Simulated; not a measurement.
# What PBE0 and B3LYP cost for TiNH4OClF2

TiNH4OClF2 has 10 atoms, and is taken here as neutral and with spin multiplicity 1. A geometry optimisation at the B3LYP/def2-SVP level (125 basis functions) finished in 68 s, on 4 threads of an Arm Neoverse V2. Every run below took under five minutes.

Neighbour distances at the start include: Ti–F 1.75 Å, Ti–O 1.77 Å, Ti–N 2.01 Å, Cl–H 1.34 Å. No bond of normal length joins TiNH3OF2 and HCl, which come within 2.25 Å. Geometry optimisation, computed with an electronic-structure code. Settings: def2-SVP (125 functions). B3LYP took 68 s on 4 threads of an Arm Neoverse V2. Result: energy −1641.50436 hartree, dipole 2.71 D.

Neighbour distances at the start include: Ti–F 1.73 to 1.74 Å, Ti–O 1.76 Å, Ti–N 2.00 Å, Cl–H 1.33 Å. No bond of normal length joins TiNH3OF2 and HCl, which come within 2.25 Å. Geometry optimisation, run with an electronic-structure code. Settings: def2-SVP (125 functions). PBE0-D4 took 48 s on 4 threads of an Arm Neoverse V2. Result: energy −1640.78271 hartree, dipole 5.70 D.

The B3LYP run was launched with `dft run input.yaml --threads 4 --pin off --max-ram 5120MiB --backend cpu --events-out ev --progress --plain --runs-dir out`.

Each time is the wall time of a single run on a host shared with other jobs, which makes it rough. The times of the program are those of a development build of December 2026. Unless noted, its times include a search for a lower state from other starts. The results hold for the settings shown, and need not be converged.
